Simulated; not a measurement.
In35Ga29As64: results and run times by method

The system is a periodic cell of composition In35Ga29As64. A run at the r²SCAN level (128 atoms, 1×1×1 k mesh) needed 14 s, on one NVIDIA GB300 GPU and 32 threads of an Arm Neoverse V2.

Cell: 128 atoms, space group P1, edges of 16.666 Å, angles of 60°, 25.57 Å³ per atom. Single points with forces, populations and analysis of states, run with an electronic-structure code. Settings: a 1×1×1 k mesh; no spin polarisation. Each one ran with one NVIDIA GB300 GPU and 32 threads of an Arm Neoverse V2.

Method  Basis        Gap (eV)  Largest force (eV/Å)  Wall time
PBE     PAW, 420 eV  none      0.099                 9.1 s
r²SCAN  PAW, 500 eV  0.36      0.091                 14 s

No cost ratio is given, since the runs differ in settings.

Each time is the wall time of a single run on a shared host, where other jobs can slow it. Other jobs may have used the GPU too. The program was a development build of December 2026, and later builds may differ in speed. Gaps are read on the k mesh, which can miss the band edges. The 1×1×1 mesh is coarse, and a denser one would cost more. Results belong to these settings; their convergence is not shown here.
